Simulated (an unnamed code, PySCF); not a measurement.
# C4H5Cl3: results and run times by method

C4H5Cl3 (SMILES ClC(Cl)C1(Cl)CC1) has 12 atoms, and is taken here as neutral and with spin multiplicity 1.

Neighbour distances: C–Cl 1.77 to 1.79 Å, C–C 1.50 Å, C–H 1.08 to 1.09 Å. Single points, computed with the unnamed code. Each one ran with 4 threads of an Arm Neoverse V2.

| Method | Basis | Energy (hartree) | Wall time | Notes |
| --- | --- | --- | --- | --- |
| r²SCAN-D4 | def2-SVP (135 functions) | −1535.27726 | 1.6 s | no search from other starts |
| HF | STO-3G (52 functions) | −1516.23061 | 0.18 s |  |

No cost ratio is given, since the runs differ in settings.

Neighbour distances: C–Cl 1.77 to 1.79 Å, C–C 1.50 Å, C–H 1.08 to 1.09 Å. NMR calculation with field gradients and fields on a grid, run with PySCF 2.14.0 (with in-house routines). Settings: pcSseg-1 (165 functions); density fitting; PBE0. Result: mean C shielding 141.7 ppm, mean H shielding 29.38 ppm, HOMO–LUMO gap 8.14 eV.

The r²SCAN-D4/def2-SVP run was launched with `dft run input.yaml --threads 4 --pin off --max-ram 7830MiB --events-out events.jsonl --progress --plain --runs-dir runs`.

Each time is the wall time of a single run on a host shared with other jobs, which makes it rough. The unnamed code was a development build of December 2026, and later builds may differ in speed. Unless noted, its times include a search for a lower state from other starts. The results hold for the settings shown, and need not be converged.
